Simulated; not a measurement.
# How long does r²SCAN take for CuCdO5?

The system is a crystal of composition CuCdO5. A run at the r²SCAN level (7 atoms, 12×12×4 k mesh) needed 6.3 min, on 1 thread of an Intel Xeon 6975P-C (Granite Rapids).

Cell: 7 atoms, space group P3m1, edges of 3.281, 3.281 and 10.367 Å, angles of 90°, 90° and 120°, 13.81 Å³ per atom. Single points with forces, stress and populations, computed with an electronic-structure code. Settings: spin-polarised. Each one ran with 1 thread of an Intel Xeon 6975P-C (Granite Rapids).

| Method | Basis | k mesh | Gap (eV) | Pressure (GPa) | Largest force (eV/Å) | Net moment (μB) | Wall time |
| --- | --- | --- | --- | --- | --- | --- | --- |
| PBE | PAW, 420 eV | 6×6×2 | none | 0.2 | 0.025 | 0.87 | 16 s |
| r²SCAN | PAW, 500 eV | 12×12×4 | none | −3.1 | 0.411 | 3.00 | 6.3 min |

No cost ratio is given, since the runs differ in settings.

The r²SCAN run was launched with `dft run input.yaml --threads 1 --pin off --max-ram 2560MiB --backend cpu --events-out ev --progress --plain --runs-dir out`.

Each time is the wall time of a single run on a host shared with other jobs, which makes it rough. The times of the program are those of a development build of December 2026. With spin, its times can include a search for a lower state. Some runs may not have reached the lowest state. Results belong to these settings; their convergence is not shown here.
